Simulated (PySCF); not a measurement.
# C8H8FN at 2 levels of theory: results, times and hardware

C8H8FN (SMILES CN=Cc1ccc(F)cc1) has 18 atoms, and is taken here as neutral and with spin multiplicity 1. An NMR calculation at the PBE0/pcSseg-1 level (210 basis functions) needed 30 s in PySCF, on 1 thread of an AMD EPYC 7B13 (Zen 3). Every run below took under a minute.

Neighbour distances: C–F 1.33 Å, C–N 1.27 to 1.44 Å, C–C 1.39 to 1.48 Å, C–H 1.09 to 1.11 Å. NMR calculations, computed with PySCF 2.14.0 (with in-house routines). Settings: pcSseg-1 (210 functions); density fitting.
- B97-2: 34 s on 1 thread of an Arm Neoverse V2; mean C shielding 58.4 ppm, mean H shielding 25.33 ppm, HOMO–LUMO gap 5.47 eV
- PBE0 (continuum solvent, tetrahydrofuran): 30 s on 1 thread of an AMD EPYC 7B13 (Zen 3); mean C shielding 55.7 ppm, mean H shielding 25.01 ppm, HOMO–LUMO gap 5.87 eV

No ratio is drawn from the two times, since the runs differ in hardware and settings.

Each time is the wall time of a single run on a host shared with other jobs, which makes it rough. The results hold for the settings shown, and need not be converged.
